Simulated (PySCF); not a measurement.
# The cost of calculations on C5H10F2OSi

C5H10F2OSi (SMILES FC(F)OC1CC[SiH2]C1) has 19 atoms, and is taken here as neutral and with spin multiplicity 1. An NMR calculation at the PBE0/pcSseg-1 level (210 basis functions) needed 72 s in PySCF, on 1 thread of an Arm Neoverse N1. Every run below took under five minutes.

Neighbour distances include: Si–C 1.90 to 1.91 Å, C–F 1.33 to 1.36 Å, C–O 1.35 to 1.43 Å, C–C 1.52 to 1.54 Å. NMR calculations, run with PySCF 2.14.0 (with in-house routines). Settings: pcSseg-1 (210 functions); density fitting. Hardware for each run: 1 thread of an Arm Neoverse N1.

| Method | Mean C shielding (ppm) | Mean H shielding (ppm) | HOMO–LUMO gap (eV) | Wall time | Notes |
| --- | --- | --- | --- | --- | --- |
| PBE0 | 132.3 | 28.58 | 9.35 | 72 s | continuum solvent, tetrahydrofuran |
| ωB97X-D | 132.8 | 28.82 | 13.03 | 90 s |  |

No cost ratio is given, since the runs differ in settings.

Times are wall-clock times, each measured once on a shared host, where other jobs can slow it. The results hold for the settings shown, and need not be converged.
